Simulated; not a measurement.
# C5H5ClN2 at 3 levels of theory: results, times and hardware

C5H5ClN2 (SMILES Cc1cnc(Cl)nc1) has 13 atoms, and is taken here as neutral and with spin multiplicity 1. A run at the CCSD(T)/def2-SVP level (141 basis functions) finished in 73 s, on 2 threads of an Intel Xeon at 2.5 GHz (Skylake/Cascade Lake). Every run below took under five minutes.

Neighbour distances: C–Cl 1.75 Å, C–N 1.33 Å, C–C 1.40 to 1.50 Å, C–H 1.10 Å. Single points, run with an electronic-structure code. Each one ran with 2 threads of an Intel Xeon at 2.5 GHz (Skylake/Cascade Lake).
- MP2 (def2-TZVPP, 329 functions; 12 frozen orbitals): 41 s; energy −762.13861 hartree, correlation energy −1.37333 hartree
- CCSD(T) (def2-SVP, 141 functions; 12 frozen orbitals): 73 s; energy −761.46761 hartree, correlation energy −1.19829 hartree

No ratio is drawn from the two times, since the runs differ in settings.

Another geometry was used too. Neighbour distances: C–Cl 1.70 Å, C–N 1.32 Å, C–C 1.39 to 1.49 Å, C–H 1.08 to 1.09 Å. Single point, run with an electronic-structure code. Settings: def2-SVP (141 functions); no search from other starts. r²SCAN-D4 took 6.9 s on 2 threads of an Intel Xeon at 2.5 GHz (Skylake/Cascade Lake). Result: energy −762.67506 hartree, HOMO–LUMO gap 4.00 eV.

The CCSD(T)/def2-SVP run was launched with `dft run input.yaml --threads 2 --pin off --max-ram 5220MiB --events-out events.jsonl --progress --plain --runs-dir runs`.

Times are wall-clock times, each measured once on a shared host, where other jobs can slow it. The program was a development build of December 2026, and later builds may differ in speed. Unless noted, its times include a search for a lower state from other starts. The results hold for the settings shown, and need not be converged.
